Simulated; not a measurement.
# What PBE and r²SCAN cost for FeCoSe2

The system is a crystal of composition FeCoSe2. A run at the r²SCAN level (4 atoms, 12×12×8 k mesh) needed 4.2 min, on 1 thread of an Intel Xeon at 2.7 GHz. Every run below took under five minutes.

Cell: 4 atoms, space group P-3m1, edges of 3.581, 3.581 and 5.237 Å, angles of 90°, 90° and 120°, 14.54 Å³ per atom. Single points with forces and stress, computed with an electronic-structure code. Settings: spin-polarised.

| Method | Basis | k mesh | Gap (eV) | Pressure (GPa) | Largest force (eV/Å) | Net moment (μB) | Wall time | Hardware | Notes |
| --- | --- | --- | --- | --- | --- | --- | --- | --- | --- |
| PBE | PAW, 420 eV | 9×9×5 | none | 0.9 | 0.090 | 0.82 | 39 s | 2 threads, Intel Xeon at 2.5 GHz (Skylake/Cascade Lake) |  |
| r²SCAN | PAW, 500 eV | 12×12×8 | none | 9.9 | 0.390 | 3.00 | 4.2 min | 1 thread, Intel Xeon at 2.7 GHz | also populations and fields on a grid |

No cost ratio is given, since the runs differ in hardware and settings.

The r²SCAN run was launched with `dft run input.yaml --threads 1 --pin off --max-ram 2560MiB --backend cpu --events-out ev --progress --plain --runs-dir out`.

Times are wall-clock times, each measured once on a host shared with other jobs, which makes it rough. The program was a development build of December 2026, and later builds may differ in speed. With spin, its times can include a search for a lower state. Some runs may not have reached the lowest state. The results hold for the settings shown, and need not be converged.
